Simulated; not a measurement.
# Ga47SnN48H at 2 levels of theory: results, times and hardware

The system is a supercell of composition Ga47SnN48H. A run at the HSE06 level (97 atoms, 1×1×1 shifted k mesh) took 38 s, on one NVIDIA GB200 GPU and 8 threads of an Arm Neoverse V2. Every run below took under a minute.

Cell: 97 atoms, edges of 9.548, 11.025 and 10.371 Å, angles of 90°, 11.26 Å³ per atom. Single point with forces, populations and analysis of states, run with an electronic-structure code. Settings: plane waves to 420 eV with PAW; a 1×1×1 shifted k mesh; no spin polarisation; symmetry off. HSE06 took 38 s on one NVIDIA GB200 GPU and 8 threads of an Arm Neoverse V2. Result: gap 3.14 eV, largest force 0.265 eV/Å.

Starting cell: 97 atoms, edges of 9.548, 11.025 and 10.371 Å, angles of 90°, 11.26 Å³ per atom. Its atoms' positions may differ from those above. Relaxation of the atoms, run with an electronic-structure code. Further output: populations. Settings: plane waves to 420 eV with PAW; a 1×1×1 shifted k mesh; no spin polarisation; symmetry off. PBEsol took 5.7 s on one NVIDIA GB200 GPU and 8 threads of an Arm Neoverse V2. Result: gap 1.93 eV.

The HSE06 run was launched with `dft run in.yaml --threads 8 --pin off --max-ram 118750MiB --runs-dir r --events-out ev --progress --plain --backend cuda --devices 0, --max-vram 170GiB`.

Times are wall-clock times, each measured once on a host shared with other jobs, which makes it rough. Other jobs may have used the GPU too. The times of the program are those of a development build of December 2026. Gaps lie between the cell's highest filled and lowest empty level on the k mesh. Results belong to these settings; their convergence is not shown here.
